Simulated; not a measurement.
# The cost of calculations on CH4F2SnTe

CH4F2SnTe (SMILES C[TeH](F)#[Sn][F]) has 9 atoms, and is taken here as neutral and with spin multiplicity 1. A run at the r²SCAN-D4/def2-SVP level (114 basis functions) finished in 2.7 s, on 2 threads of an Arm Neoverse V1.

Neighbour distances include: Sn–Te 2.82 Å, Te–F 2.10 Å, Sn–F 2.04 Å, C–Te 2.15 Å. Single points, run with an electronic-structure code. Each run used 2 threads of an Arm Neoverse V1.

| Method | Basis | Energy (hartree) | Wall time | Notes |
| --- | --- | --- | --- | --- |
| r²SCAN-D4 | def2-SVP (114 functions) | −722.41219 | 2.7 s | no search from other starts; core potential |
| HF | STO-3G (73 functions) | −12746.03628 | 1.3 s |  |

No cost ratio is given, since the runs differ in settings.

The r²SCAN-D4/def2-SVP run was launched with `dft run input.yaml --threads 2 --pin off --max-ram 4350MiB --events-out events.jsonl --progress --plain --runs-dir runs`.

Times are wall-clock times, each measured once on a shared host, where other jobs can slow it. The program was a development build of December 2026, and later builds may differ in speed. Unless noted, its times include a search for a lower state from other starts. The results hold for the settings shown, and need not be converged.
